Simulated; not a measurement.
# Timings for Si2SbHBrF: HF and r²SCAN

Si2SbHBrF (SMILES F[Si]#[Si][SbH][Br]) has 6 atoms, and is taken here as neutral and with spin multiplicity 1. A run at the r²SCAN-D4/def2-SVP level (113 basis functions) took 1.4 s, on 2 threads of an Intel Xeon 6975P-C (Granite Rapids). Every run below took under ten seconds.

Neighbour distances include: Sb–Br 2.58 Å, Si–Sb 2.69 Å, Si–Si 2.32 Å, Si–F 1.70 Å. Single points, computed with an electronic-structure code. Each run used 2 threads of an Intel Xeon 6975P-C (Granite Rapids).
- r²SCAN-D4 (def2-SVP, 113 functions; no search from other starts; core potential): 1.4 s; energy −3493.24687 hartree, HOMO–LUMO gap 0.90 eV
- HF (STO-3G, 69 functions): 0.58 s; energy −9465.81506 hartree

No cost ratio is given, since the runs differ in settings.

The r²SCAN-D4/def2-SVP run was launched with `dft run input.yaml --threads 2 --pin off --max-ram 4350MiB --events-out events.jsonl --progress --plain --runs-dir runs`.

Each time is the wall time of a single run on a host shared with other jobs, which makes it rough. The times of the program are those of a development build of December 2026. Unless noted, its times include a search for a lower state from other starts. Results belong to these settings; their convergence is not shown here.
